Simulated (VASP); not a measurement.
# What PBE and r²SCAN cost for SiF2

The system is a periodic cell of composition SiF2. A run at the r²SCAN level (3 atoms, 1×1×1 k mesh) took 16 min in VASP, with 1 MPI rank on an Intel Xeon.

Starting cell: 3 atoms, edges of 15.000, 15.500 and 16.000 Å, angles of 90°. Relaxations of the atoms, computed with VASP 6.6.1. Settings: plane waves to 520 eV with PAW (F, Si); a 1×1×1 k mesh; no spin polarisation; symmetry off. Hardware for each run: 1 MPI rank on an Intel Xeon Platinum 8488C (Sapphire Rapids).
- PBE: 18 min; gap 4.13 eV
- PBEsol: 40 min; gap 4.12 eV

No ratio is drawn from the two times, because of possibly different numbers of steps.

Cell: 3 atoms, edges of 15.000, 15.500 and 16.000 Å, angles of 90°. Its atoms' positions may differ from those above. Single point with forces and stress, computed with VASP 6.6.1. Settings: plane waves to 580 eV with PAW (F, Si); a 1×1×1 k mesh; no spin polarisation; symmetry off. r²SCAN took 16 min with 1 MPI rank on an Intel Xeon. Result: gap 4.48 eV, largest force 0.331 eV/Å.

The time of r²SCAN includes a first step with PBE, which took 4.4 min.

Each step of the r²SCAN run was launched with `mpirun -np 1 vasp_gam > vasp.out`.

Each time is the wall time of a single run on a shared host, where other jobs can slow it. Gaps lie between the cell's highest filled and lowest empty level on the k mesh. Results belong to these settings; their convergence is not shown here.
